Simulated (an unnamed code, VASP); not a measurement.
# What PBE and HSE06 cost for BaH2

The system is a crystal of composition BaH2. A run at the HSE06 level (12 atoms, 2×4×2 k mesh) took 31 s in the unnamed code, on one NVIDIA H100 GPU and 2 threads of an AMD EPYC 7R13 (Zen 3).

Cell: 12 atoms, space group Pnma, edges of 6.806, 4.151 and 7.857 Å, angles of 90°, 18.50 Å³ per atom. Single points with forces, stress and bands on a path, run with the unnamed code. Settings: no spin polarisation. Each run used one NVIDIA H100 GPU and 2 threads of an AMD EPYC 7R13 (Zen 3).

| Method | Basis | k mesh | Gap (eV) | Pressure (GPa) | Largest force (eV/Å) | Wall time | Notes |
| --- | --- | --- | --- | --- | --- | --- | --- |
| PBE | PAW, 420 eV | 4×6×4 | 2.89 | 0.0 | 0.016 | 5.5 s | also fields on a grid |
| r²SCAN | PAW, 500 eV | 4×6×4 | 3.34 | 0.0 | 0.003 | 7.3 s | also fields on a grid |
| HSE06 | PAW, 420 eV | 2×4×2 | 4.01 | −0.1 | 0.017 | 31 s | also fields on a grid |
| PBE0 | PAW, 420 eV | 2×4×2 | 4.73 | −0.1 | 0.015 | 29 s |  |

No ratio to PBE is drawn for r²SCAN, HSE06 or PBE0, since the runs differ in settings. A busy host probably lengthened the runs of PBE, r²SCAN and HSE06.

Starting cell: 12 atoms, space group Pnma, edges of 6.792, 4.168 and 7.858 Å, angles of 90°, 18.54 Å³ per atom. Relaxations of cell and atoms, computed with VASP 6.6.1. Settings: plane waves to 600 eV with PAW (Ba_sv, H); a 4×8×4 k mesh; no spin polarisation.

| Method | Relaxed volume (Å³/atom) | Gap (eV) |
| --- | --- | --- |
| PBEsol | 17.87 | 2.64 |
| r²SCAN | 18.78 | 3.36 |

The cell relaxes to 18.78 Å³ per atom with r²SCAN, against 17.87 with PBEsol.

The r²SCAN (VASP) run was launched with `mpirun -np 4 vasp_std > vasp.out`.

Each time is the wall time of a single run on a host shared with other jobs, which makes it rough. Other jobs may have used the GPU too. The unnamed code was a development build of December 2026, and later builds may differ in speed. Gaps are read on the k mesh, which can miss the band edges. The results hold for the settings shown, and need not be converged.
